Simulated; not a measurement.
# How long does r²SCAN take for HfTa2N4?

The system is a crystal of composition HfTa2N4. A run at the r²SCAN level (7 atoms, 12×12×4 k mesh) took 42 s, on 1 thread of an Arm Neoverse V1. Every run below took under a minute.

Cell: 7 atoms, space group P-3m1, edges of 3.413, 3.413 and 8.996 Å, angles of 90°, 90° and 120°, 12.96 Å³ per atom. Single points with forces and stress, run with an electronic-structure code. Settings: no spin polarisation. Hardware for each run: 1 thread of an Arm Neoverse V1.

| Method | Basis | k mesh | Gap (eV) | Pressure (GPa) | Largest force (eV/Å) | Wall time |
| --- | --- | --- | --- | --- | --- | --- |
| PBE | PAW, 420 eV | 6×6×4 | none | 0.2 | 0.253 | 5.8 s |
| r²SCAN | PAW, 500 eV | 12×12×4 | none | −4.0 | 0.061 | 42 s |

No cost ratio is given, since the runs differ in settings.

The r²SCAN run was launched with `dft run input.yaml --threads 1 --pin off --max-ram 2560MiB --backend cpu --events-out ev --progress --plain --runs-dir out`.

Times are wall-clock times, each measured once on a host shared with other jobs, which makes it rough. The times of the program are those of a development build of December 2026. Results belong to these settings; their convergence is not shown here.
